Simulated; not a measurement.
# What PBE and CCSD(T) cost for Si2NH4

Si2NH4 (SMILES [SiH]=N[SiH3]) has 7 atoms, and is taken here as neutral and with spin multiplicity 2. A run at the CCSD(T)/def2-TZVPP level (171 basis functions) finished in 27 s, on 2 threads of an Intel Xeon 6975P-C (Granite Rapids).

Neighbour distances: Si–N 1.59 to 1.71 Å, Si–H 1.49 to 1.52 Å. Single points, computed with an electronic-structure code. Settings: def2-TZVPP (171 functions); unrestricted. Hardware for each run: 2 threads of an Intel Xeon 6975P-C (Granite Rapids).
- PBE-D4: 1.4 s; energy −635.77212 hartree
- r²SCAN-D4: 2.8 s; energy −636.05377 hartree
- B3LYP-D4: 1.9 s; energy −636.19355 hartree
- PBE0-D4: 2.1 s; energy −635.82563 hartree
- ωB97M-V: 5.5 s; energy −636.06521 hartree
- CCSD(T) (11 frozen orbitals): 27 s; energy −635.13172 hartree, correlation energy −0.48353 hartree

No ratio to PBE-D4 is drawn for the higher levels, because of different settings or searches for a lower state.

The CCSD(T) run was launched with `dft run in.yaml --threads 2 --pin off --events-out ev --progress --plain --max-ram 4352MiB`.

Each time is the wall time of a single run on a host shared with other jobs, which makes it rough. The times of the program are those of a development build of December 2026. Unless noted, its times include a search for a lower state from other starts. Results belong to these settings; their convergence is not shown here.
